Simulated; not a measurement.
# C2H6F2HfO2 at 2 levels of theory: results, times and hardware

C2H6F2HfO2 has 13 atoms, and is taken here with a charge of −1 and with spin multiplicity 2. A run at the CCSD/def2-TZVP level (262 basis functions) took 28 s, on one NVIDIA H100 GPU and 2 threads of an AMD EPYC 7R13 (Zen 3). Every run below took under a minute.

Neighbour distances: Hf–F 1.92 Å, Hf–O 1.91 Å, C–O 1.39 Å, C–H 1.09 Å. Single points, run with an electronic-structure code. Settings: unrestricted; core potential.

| Method | Basis | Energy (hartree) | Correlation energy (hartree) | Wall time | Hardware | Notes |
| --- | --- | --- | --- | --- | --- | --- |
| BLYP-D4 | def2-mTZVPP (200 functions) | −478.31653 | – | 12 s | 2 threads, AMD EPYC 7R13 (Zen 3) | also forces |
| CCSD | def2-TZVP (262 functions) | −477.36467 | −1.63627 | 28 s | 1 × NVIDIA H100 + 2 threads, AMD EPYC 7R13 (Zen 3) | 6 frozen orbitals |

No cost ratio is given, since the runs differ in hardware and settings.

The CCSD/def2-TZVP run was launched with `dft run in.yaml --threads 2 --pin off --events-out ev --progress --plain --max-ram 32768MiB --backend cuda --devices 0, --max-vram 18GiB`.

Each time is the wall time of a single run on a shared host, where other jobs can slow it. Other jobs may have used the GPU too. The program was a development build of December 2026, and later builds may differ in speed. Unless noted, its times include a search for a lower state from other starts. The results hold for the settings shown, and need not be converged.
